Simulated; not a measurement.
# Timings for GeSiO4: PBEsol and r²SCAN

The system is a periodic cell of composition GeSiO4. A run at the r²SCAN level (72 atoms, 1×1×1 shifted k mesh) took 24 s, on one NVIDIA H100 GPU and 2 threads of an AMD EPYC 7R13 (Zen 3).

Cell: 72 atoms, space group P1, edges of 9.966, 9.910 and 11.079 Å, angles of 90°, 90° and 120°, 13.16 Å³ per atom. Single point with forces, populations and analysis of states, run with an electronic-structure code. Settings: plane waves to 500 eV with PAW; a 1×1×1 shifted k mesh; no spin polarisation; symmetry off. r²SCAN took 24 s on one NVIDIA H100 GPU and 2 threads of an AMD EPYC 7R13 (Zen 3). Result: gap 5.51 eV, largest force 0.269 eV/Å.

A busy host probably lengthened the run of r²SCAN.

Starting cell: 72 atoms, space group P1, edges of 9.942, 9.942 and 11.132 Å, angles of 90°, 90° and 120°, 13.23 Å³ per atom. Relaxation of the atoms and part of the cell, computed with an electronic-structure code. Further output: populations. Settings: plane waves to 420 eV with PAW; a 1×1×1 shifted k mesh; no spin polarisation; symmetry off. PBEsol took 50 s on one NVIDIA H100 GPU and 2 threads of an AMD EPYC 7R13 (Zen 3). Result: relaxed volume 13.16 Å³/atom, gap 4.75 eV.

A busy host probably lengthened the run of PBEsol.

The r²SCAN run was launched with `dft run in.yaml --threads 2 --pin off --max-ram 30400MiB --runs-dir r --events-out ev --progress --plain --backend cuda --devices 0, --max-vram 18GiB`.

Each time is the wall time of a single run on a host shared with other jobs, which makes it rough. Other jobs may have used the GPU too. The times of the program are those of a development build of December 2026. Gaps are read on the k mesh, which can miss the band edges. The 1×1×1 mesh is coarse, and a denser one would cost more. The results hold for the settings shown, and need not be converged.
